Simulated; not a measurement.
# How long does CCSD(T) take for CH6FGeN?

CH6FGeN (SMILES [CH3][GeH]([NH2])[F]) has 10 atoms, and is taken here as neutral and with spin multiplicity 1. A run at the CCSD(T)/def2-TZVPP level (225 basis functions) needed 2.6 min, on 4 threads of an Arm Neoverse V1. Every run below took under five minutes.

Neighbour distances include: Ge–F 1.76 Å, Ge–N 1.82 Å, Ge–C 1.93 Å, Ge–H 1.53 Å. Single points, run with an electronic-structure code. Hardware for each run: 4 threads of an Arm Neoverse V1.

| Method | Basis | Energy (hartree) | Correlation energy (hartree) | HOMO–LUMO gap (eV) | Dipole (D) | Wall time | Notes |
| --- | --- | --- | --- | --- | --- | --- | --- |
| LDA | def2-TZVPP (225 functions) | −2268.82145 | – | 6.27 | – | 1.1 s |  |
| revPBE-D4 | def2-TZVPP (225 functions) | −2273.25834 | – | 6.24 | – | 1.8 s |  |
| B97M-V | def2-TZVPP (225 functions) | −2273.03658 | – | 6.86 | – | 7.5 s |  |
| r²SCAN-D4 | def2-TZVPP (225 functions) | −2273.36435 | – | 7.20 | 1.76 | 4.5 s | also forces |
| HSE06-D4 | def2-TZVPP (225 functions) | −2272.99138 | – | 7.83 | – | 2.8 s |  |
| PBE0-D4 | def2-TZVPP (225 functions) | −2273.00086 | – | 8.61 | – | 2.7 s |  |
| r²SCANh-D4 | def2-TZVPP (225 functions) | −2273.34680 | – | 8.05 | – | 4.5 s |  |
| PBE-QIDH | def2-TZVPP (225 functions) | −2272.64973 | – | – | – | 4.7 s | 12 frozen orbitals |
| MP2 | def2-QZVPP (440 functions) | −2272.04425 | −1.21938 | – | – | 24 s | 12 frozen orbitals |
| RPA@PBE | def2-TZVPP (225 functions) | −2272.13491 | −1.42424 | – | – | 4.1 s | 12 frozen orbitals |
| CCSD(T) | def2-TZVPP (225 functions) | −2271.73244 | −0.95933 | – | – | 2.6 min | 12 frozen orbitals |

At the same numerical settings on the same kind of machine, PBE-QIDH/def2-TZVPP took about 4.2 times as long as LDA/def2-TZVPP, RPA@PBE/def2-TZVPP about 3.7 times and CCSD(T)/def2-TZVPP about 140 times. No ratio to LDA/def2-TZVPP is drawn for r²SCAN-D4/def2-TZVPP or MP2/def2-QZVPP, since the runs differ in settings.

The CCSD(T)/def2-TZVPP run was launched with `dft run in.yaml --threads 4 --pin off --events-out ev --progress --plain --max-ram 10444MiB`.

Times are wall-clock times, each measured once on a host shared with other jobs, which makes it rough. The program was a development build of December 2026, and later builds may differ in speed. Unless noted, its times include a search for a lower state from other starts. The results hold for the settings shown, and need not be converged.
